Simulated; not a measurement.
# How long does CCSD(T) take for C5H2ClNO?

C5H2ClNO (SMILES C#Cc1nc(Cl)co1) has 10 atoms, and is taken here as neutral and with spin multiplicity 1. A run at the CCSD(T)/def2-SVP level (126 basis functions) took 38 s, on 2 threads of an Arm Neoverse V1.

Neighbour distances include: C–Cl 1.70 Å, C–O 1.35 Å, C–N 1.30 to 1.36 Å, C–C 1.21 to 1.42 Å. Single points, run with an electronic-structure code. Hardware for each run: 2 threads of an Arm Neoverse V1.

| Method | Basis | Energy (hartree) | Correlation energy (hartree) | Wall time | Notes |
| --- | --- | --- | --- | --- | --- |
| MP2 | def2-TZVPP (287 functions) | −780.72014 | −1.37395 | 14 s | 12 frozen orbitals |
| CCSD(T) | def2-SVP (126 functions) | −779.99913 | −1.18058 | 38 s | 12 frozen orbitals |

No ratio is drawn from the two times, since the runs differ in settings.

Another geometry was used too. Neighbour distances include: C–Cl 1.69 Å, C–O 1.35 Å, C–N 1.30 to 1.36 Å, C–C 1.20 to 1.41 Å. Single point, computed with an electronic-structure code. Settings: def2-SVP (126 functions); no search from other starts. r²SCAN-D4 took 2.8 s on 2 threads of an Arm Neoverse V1. Result: energy −781.22433 hartree, HOMO–LUMO gap 3.99 eV.

The CCSD(T)/def2-SVP run was launched with `dft run input.yaml --threads 2 --pin off --max-ram 5220MiB --events-out events.jsonl --progress --plain --runs-dir runs`.

Times are wall-clock times, each measured once on a host shared with other jobs, which makes it rough. The program was a development build of December 2026, and later builds may differ in speed. Unless noted, its times include a search for a lower state from other starts. The results hold for the settings shown, and need not be converged.
